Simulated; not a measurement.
Timings for Zn8Se7S: PBEsol and HSE06

The system is a periodic cell of composition Zn8Se7S. A run at the HSE06 level (64 atoms, 1×1×1 shifted k mesh) needed 37 s, on one NVIDIA GB200 GPU and 8 threads of an Arm Neoverse V2. Every run below took under a minute.

Cell: 64 atoms, space group P1, edges of 11.198 Å, angles of 90°, 21.94 Å³ per atom. Single point with forces, populations and analysis of states, run with an electronic-structure code. Settings: plane waves to 420 eV with PAW; a 1×1×1 shifted k mesh; no spin polarisation; symmetry off. HSE06 took 37 s on one NVIDIA GB200 GPU and 8 threads of an Arm Neoverse V2. Result: gap 3.66 eV, largest force 0.049 eV/Å.

Starting cell: 64 atoms, space group P1, edges of 11.200 Å, angles of 90°, 21.95 Å³ per atom. Relaxation of the atoms and part of the cell, computed with an electronic-structure code. Further output: populations. Settings: plane waves to 420 eV with PAW; a 1×1×1 shifted k mesh; no spin polarisation; symmetry off. PBEsol took 5.8 s on one NVIDIA GB200 GPU and 8 threads of an Arm Neoverse V2. Result: relaxed volume 21.94 Å³/atom, gap 2.44 eV.

The HSE06 run was launched with:
    dft run in.yaml --threads 8 --pin off --max-ram 118750MiB --runs-dir r --events-out ev --progress --plain --backend cuda --devices 0, --max-vram 170GiB

Times are wall-clock times, each measured once on a shared host, where other jobs can slow it. Other jobs may have used the GPU too. The program was a development build of December 2026, and later builds may differ in speed. Gaps are read on the k mesh, which can miss the band edges. The results hold for the settings shown, and need not be converged.
